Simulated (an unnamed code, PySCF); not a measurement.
The cost of calculations on CH3S

CH3S has 5 atoms, and is taken here with a charge of +1 and with spin multiplicity 3, which need not be its ground state. A run at the CCSDT(Q)/cc-pVDZ level (47 basis functions) needed 29 s in the unnamed code, on 1 thread of an Intel Xeon at 2.6 GHz.

Neighbour distances: C–S 1.71 Å, S–H 1.34 Å, C–H 1.08 Å. Single points, computed with the unnamed code. Settings: cc-pVDZ (47 functions); unrestricted. Each run used 1 thread of an Intel Xeon at 2.6 GHz.

Method    Energy (hartree)  Correlation energy (hartree)  Wall time  Notes
BLYP      −437.61499        –                             2.1 s
PBE       −437.41040        –                             2.1 s
r²SCAN    −437.59358        –                             3.2 s
HF        −436.75301        –                             0.36 s
B3LYP     −437.66056        –                             2.4 s
PBE0      −437.45632        –                             2.8 s
ωB97M-V   −437.58741        –                             4.1 s
B2PLYP    −437.45724        –                             1.4 s      6 frozen orbitals
RPA@PBE   −437.14457        −0.40554                      3.3 s      6 frozen orbitals
CCSD(T)   −437.01445        −0.26144                      1.9 s      6 frozen orbitals
CCSDT(Q)  −437.01568        −0.26267                      29 s       6 frozen orbitals

No ratio to PBE is drawn for the higher levels, because of searches for a lower state. CCSDT(Q) lies 1.23 millihartree below CCSD(T).

Another geometry was used too. Neighbour distances: C–S 1.72 Å, S–H 1.35 Å, C–H 1.09 Å. Single points, computed with PySCF 2.14.0 (with in-house routines). Settings: ma-def2-TZVP (94 functions); unrestricted. Each one ran with 1 thread of an Arm Neoverse V1.

Method   Energy (hartree)  Correlation energy (hartree)  Notes
HF       −436.78342        –                             density fitting
M06-2X   −437.62636        –                             density fitting
MP2      −437.05069        −0.26724                      6 frozen orbitals
CCSD(T)  −437.10220        −0.31875                      6 frozen orbitals

No ratio to HF is drawn for M06-2X, MP2 or CCSD(T), since the runs differ in settings. MP2 gives 84 % of the correlation energy of CCSD(T).

The CCSDT(Q)/cc-pVDZ run was launched with:
    dft run in.yaml --threads 1 --pin off --events-out ev --progress --plain --max-ram 2393MiB

Each time is the wall time of a single run on a host shared with other jobs, which makes it rough. The unnamed code was a development build of December 2026, and later builds may differ in speed. Unless noted, its times include a search for a lower state from other starts. The results hold for the settings shown, and need not be converged.
